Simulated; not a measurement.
# C4H7NOSi: results and run times by method

C4H7NOSi (SMILES N[SiH]1C=CC(O)=C1) has 14 atoms, and is taken here as neutral and with spin multiplicity 1. A run at the r²SCAN-D4/def2-SVP level (137 basis functions) needed 3.9 s, on 2 threads of an Intel Xeon at 2.7 GHz.

Neighbour distances include: Si–N 1.73 Å, Si–C 1.88 to 1.89 Å, C–O 1.36 Å, C–C 1.33 to 1.46 Å. Single points, computed with an electronic-structure code. Each one ran with 2 threads of an Intel Xeon at 2.7 GHz.

| Method | Basis | Energy (hartree) | HOMO–LUMO gap (eV) | Wall time | Notes |
| --- | --- | --- | --- | --- | --- |
| r²SCAN-D4 | def2-SVP (137 functions) | −575.60779 | 3.11 | 3.9 s | no search from other starts |
| HF | STO-3G (46 functions) | −566.84195 | – | 0.65 s |  |

No cost ratio is given, since the runs differ in settings.

The r²SCAN-D4/def2-SVP run was launched with `dft run input.yaml --threads 2 --pin off --max-ram 5220MiB --events-out events.jsonl --progress --plain --runs-dir runs`.

Each time is the wall time of a single run on a shared host, where other jobs can slow it. The times of the program are those of a development build of December 2026. Unless noted, its times include a search for a lower state from other starts. The results hold for the settings shown, and need not be converged.
